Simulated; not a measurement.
# How long does CCSDT(Q) take for CrSi?

CrSi has 2 atoms, and is taken here with a charge of +1 and with spin multiplicity 4, which need not be its ground state. A run at the CCSDT(Q)/def2-TZVPP level (106 basis functions) needed 67 s, on one NVIDIA H100 GPU and 2 threads of an AMD EPYC 7R13 (Zen 3).

Neighbour distances: Cr–Si 2.32 Å. Single points, computed with an electronic-structure code. Settings: unrestricted.

| Method | Basis | Energy (hartree) | Correlation energy (hartree) | Wall time | Hardware | Notes |
| --- | --- | --- | --- | --- | --- | --- |
| LDA | def2-TZVPP (106 functions) | −1330.18151 | – | 58 s | 1 × NVIDIA H100 + 2 threads, AMD EPYC 7R13 (Zen 3) |  |
| PBE | def2-TZVPP (106 functions) | −1333.22197 | – | 38 s | 1 × NVIDIA H100 + 2 threads, AMD EPYC 7R13 (Zen 3) |  |
| r²SCAN | def2-TZVPP (106 functions) | −1333.54459 | – | 45 s | 1 × NVIDIA H100 + 2 threads, AMD EPYC 7R13 (Zen 3) |  |
| HF | def2-TZVPP (106 functions) | −1331.96453 | – | 32 s | 1 thread, AMD EPYC 7R13 (Zen 3) |  |
| B3LYP | def2-TZVPP (106 functions) | −1333.63605 | – | 38 s | 1 × NVIDIA H100 + 2 threads, AMD EPYC 7R13 (Zen 3) |  |
| PBE0 | def2-TZVPP (106 functions) | −1333.26616 | – | 49 s | 1 × NVIDIA H100 + 2 threads, AMD EPYC 7R13 (Zen 3) |  |
| ωB97M-V | def2-TZVPP (106 functions) | −1333.51109 | – | 89 s | 1 × NVIDIA H100 + 2 threads, AMD EPYC 7R13 (Zen 3) |  |
| B2PLYP | def2-TZVPP (106 functions) | −1333.20392 | – | 61 s | 1 × NVIDIA H100 + 2 threads, AMD EPYC 7R13 (Zen 3) | 14 frozen orbitals |
| RPA@PBE | def2-TZVPP (106 functions) | −1332.27344 | −0.40537 | 35 s | 1 × NVIDIA H100 + 2 threads, AMD EPYC 7R13 (Zen 3) | 14 frozen orbitals |
| CCSD(T) | def2-TZVPP (106 functions) | −1332.15698 | −0.19243 | 88 s | 1 × NVIDIA H100 + 2 threads, AMD EPYC 7R13 (Zen 3) | 14 frozen orbitals |
| CCSD(T) | def2-QZVPP (163 functions) | −1332.19864 | −0.20461 | 47 s | 1 × NVIDIA H100 + 2 threads, AMD EPYC 7R13 (Zen 3) | 14 frozen orbitals |
| CCSDT(Q) | def2-TZVPP (106 functions) | −1332.16182 | −0.19727 | 67 s | 1 × NVIDIA H100 + 2 threads, AMD EPYC 7R13 (Zen 3) | 14 frozen orbitals |

No ratio to PBE/def2-TZVPP is drawn for the higher levels, because of different settings or searches for a lower state. ⟨S²⟩ of the unrestricted determinant reaches 5.65, against 3.75 for a pure spin state. CCSDT(Q)/def2-TZVPP lies 4.84 millihartree below CCSD(T)/def2-TZVPP. The T1 diagnostic reaches 0.071, so coupled cluster is less dependable here than usual.

The CCSDT(Q)/def2-TZVPP run was launched with `dft run in.yaml --threads 2 --pin off --events-out ev --progress --plain --max-ram 24576MiB --backend cuda --devices 0, --max-vram 18GiB`.

Each time is the wall time of a single run on a host shared with other jobs, which makes it rough. Other jobs may have used the GPU too. The times of the program are those of a development build of December 2026. Unless noted, its times include a search for a lower state from other starts. Results belong to these settings; their convergence is not shown here.
